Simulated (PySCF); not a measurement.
# How long does B3LYP take for C8H18N2?

C8H18N2 (SMILES CC(C)C=NNC(C)(C)C) has 28 atoms, and is taken here as neutral and with spin multiplicity 1. An NMR calculation at the B3LYP/pcSseg-1 level (260 basis functions) finished in 67 s in PySCF, on 1 thread of an Arm Neoverse V1. Every run below took under five minutes.

Neighbour distances include: N–N 1.34 Å, C–N 1.28 to 1.47 Å, C–C 1.51 to 1.53 Å, N–H 1.02 Å. NMR calculations, run with PySCF 2.14.0 (with in-house routines). Settings: pcSseg-1 (260 functions); density fitting. Hardware for each run: 1 thread of an Arm Neoverse V1.
- B3LYP: 67 s; mean C shielding 134.9 ppm, mean H shielding 29.75 ppm, HOMO–LUMO gap 6.06 eV
- PBE0 (continuum solvent, methanol): 71 s; mean C shielding 141.1 ppm, mean H shielding 29.56 ppm, HOMO–LUMO gap 6.48 eV

No ratio is drawn from the two times, since the runs differ in settings.

Each time is the wall time of a single run on a shared host, where other jobs can slow it. The results hold for the settings shown, and need not be converged.
